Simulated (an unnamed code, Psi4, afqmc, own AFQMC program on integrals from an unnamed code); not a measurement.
SiH3 at 21 levels of theory: results, times and hardware

SiH3 has 4 atoms, and is taken here as neutral and with spin multiplicity 2. A run at the CCSD(T)/def2-QZVPP level (160 basis functions) finished in 7.5 s in the unnamed code, on one NVIDIA H100 GPU and 2 threads of an AMD EPYC 7R13 (Zen 3).

Neighbour distances: Si–H 1.49 Å. The geometry need not be a minimum. Single points, computed with the unnamed code.

Method          Basis                       Energy (hartree)  Correlation energy (hartree)  Wall time  Hardware                                               Notes
PBE             6-31G (19 functions)        −291.02476        –                             0.45 s     1 thread, Arm Neoverse V1                              unrestricted
r²SCAN          6-31G (19 functions)        −291.15437        –                             1.1 s      1 thread, Arm Neoverse V1                              unrestricted
HF              6-31G (19 functions)        −290.56686        –                             0.09 s     1 thread, Arm Neoverse V1                              unrestricted
B3LYP           6-31G (19 functions)        −291.20655        –                             0.54 s     1 thread, Arm Neoverse V1                              unrestricted
PBE0            6-31G (19 functions)        −291.05496        –                             0.54 s     1 thread, Arm Neoverse V1                              unrestricted
ωB97M-V         6-31G (19 functions)        −291.14339        –                             2.5 s      1 thread, Arm Neoverse V1                              unrestricted
B2PLYP          6-31G (19 functions)        −291.02638        –                             0.48 s     1 thread, Arm Neoverse V1                              5 frozen orbitals; unrestricted
MP2             6-31G (19 functions)        −291.16030        −0.04866                      0.12 s     1 thread, Intel Xeon Platinum 8488C (Sapphire Rapids)  5 frozen orbitals; unrestricted; scalar-relativistic
RPA@PBE         6-31G (19 functions)        −290.67609        −0.11689                      0.51 s     1 thread, Arm Neoverse V1                              5 frozen orbitals; unrestricted
SC-NEVPT2(3,3)  6-31G (19 functions)        −290.61900        –                             0.21 s     1 thread, Arm Neoverse V1                              frozen core; restricted open-shell
CCSD(T)         6-31G (19 functions)        −290.63595        −0.06909                      0.27 s     1 thread, Arm Neoverse V1                              5 frozen orbitals; unrestricted
CCSD(T)         def2-QZVPP (160 functions)  −290.79957        −0.15313                      7.5 s      1 × NVIDIA H100 + 2 threads, AMD EPYC 7R13 (Zen 3)     5 frozen orbitals; unrestricted
CCSDT           def2-mTZVP (31 functions)   −290.71611        −0.09344                      1.3 s      1 thread, Arm Neoverse V1                              5 frozen orbitals; unrestricted
CCSDT(Q)        6-31G (19 functions)        −290.63628        −0.06941                      1.8 s      1 thread, Arm Neoverse V1                              5 frozen orbitals; unrestricted
CCSDTQ          6-31G (19 functions)        −290.63628        −0.06942                      9.0 s      1 thread, Arm Neoverse V1                              5 frozen orbitals; unrestricted
full CI         6-31G (19 functions)        −290.63628        –                             0.96 s     1 thread, Arm Neoverse V1                              5 frozen orbitals; restricted open-shell

No ratio to PBE/6-31G is drawn for the higher levels, because of different hardware or settings or searches for a lower state. CCSDTQ/6-31G lies 0.33 millihartree below CCSD(T)/6-31G.

Neighbour distances at the start: Si–H 1.49 Å. Geometry optimisations, computed with the unnamed code. Settings: unrestricted.

Method     Basis                      Energy (hartree)  Correlation energy (hartree)  Dipole (D)  Wall time  Hardware                                               Notes
PBE-D4     def2-TZVPP (84 functions)  −291.07826        –                             0.03        3.9 s      2 threads, Arm Neoverse V1
r²SCAN-D4  def2-TZVPP (84 functions)  −291.20783        –                             0.05        8.4 s      2 threads, Arm Neoverse V1
B3LYP-D4   def2-TZVPP (84 functions)  −291.26529        –                             0.08        3.7 s      2 threads, Arm Neoverse V1
B2PLYP     def2-TZVPP (84 functions)  −291.10968        –                             –           12 s       2 threads, Arm Neoverse V1                             5 frozen orbitals
MP2        def2-TZVPP (84 functions)  −290.75421        −0.11678                      –           6.0 s      1 thread, Intel Xeon Platinum 8488C (Sapphire Rapids)  5 frozen orbitals
CCSD(T)    cc-pV(T+d)Z                −290.78856        −0.14598                      –           31 s       2 threads, Arm Neoverse V2                             5 frozen orbitals

No ratio to PBE-D4/def2-TZVPP is drawn for the higher levels, because of different hardware or settings or possibly different numbers of steps.

Neighbour distances: Si–H 1.49 Å. Single point, run with afqmc (an in-house AFQMC program). Settings: def2-TZVP (55 functions); unrestricted; 7 correlated electrons; integrals made beforehand. AFQMC/HF (phaseless, with the HF trial state; statistical error 0.42 millihartree) result: energy −290.77676 hartree.

Neighbour distances: Si–H 1.49 Å. Single points, run with Psi4 1.11. Settings: cc-pVTZ (76 functions); unrestricted. Hardware for each run: 1 thread of an Intel Xeon at 2.5 GHz (Skylake/Cascade Lake).

Method   Energy (hartree)  Correlation energy (hartree)  Dipole (D)  Notes
PBE      −291.07867        –                             0.01        also forces
r²SCAN   −291.21036        –                             0.05        also forces
HF       −290.64029        –                             0.04
HSE06    −291.12729        –                             0.02        also forces
B2PLYP   −291.11222        –                             –           5 frozen orbitals; density fitting for correlation
MP2      −290.75680        −0.11651                      –           5 frozen orbitals
MP3      −290.77789        −0.13760                      –           5 frozen orbitals
CCSD(T)  −290.78651        −0.14622                      –           5 frozen orbitals

MP2 gives 80 % of the correlation energy of CCSD(T).

The CCSD(T)/def2-QZVPP run was launched with:
    dft run in.yaml --threads 2 --pin off --events-out ev --progress --plain --max-ram 24576MiB --backend cuda --devices 0, --max-vram 18GiB

Times are wall-clock times, each measured once on a shared host, where other jobs can slow it. Other jobs may have used the GPU too. The times of the unnamed code are those of a development build of December 2026. Unless noted, its times include a search for a lower state from other starts. The results hold for the settings shown, and need not be converged.
